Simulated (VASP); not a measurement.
What LDA and r²SCAN cost for Lu3PbC

The system is a crystal of composition Lu3PbC. A run at the r²SCAN level (5 atoms, 8×8×8 k mesh) finished in 11 min in VASP, with 1 MPI rank on an Intel Xeon.

Cell: 5 atoms, space group Pm-3m, edges of 4.752 Å, angles of 90°, 21.46 Å³ per atom. Single points, run with VASP 6.6.1. Settings: no spin polarisation.

Method  Basis                      k mesh    Gap (eV)  Pressure (GPa)  Wall time  Hardware                      Notes
LDA     PAW (C, Lu, Pb_d), 600 eV  10×10×10  none      −4.7            5.5 min    1 MPI rank, AMD EPYC (Zen 5)  also fields on a grid
PBEsol  PAW (C, Lu, Pb_d), 600 eV  7×7×7     none      −1.7            2.0 min    1 MPI rank, AMD EPYC (Zen 5)
r²SCAN  PAW (C, Lu, Pb_d), 660 eV  8×8×8     none      0.8             11 min     1 MPI rank, Intel Xeon

No ratio to LDA is drawn for r²SCAN, since the runs differ in hardware and settings. The time of r²SCAN includes a first step with PBE, which took 3.3 min.

Each step of the r²SCAN run was launched with:
    mpirun -np 1 vasp_std > vasp.out

Each time is the wall time of a single run on a host shared with other jobs, which makes it rough. The results hold for the settings shown, and need not be converged.
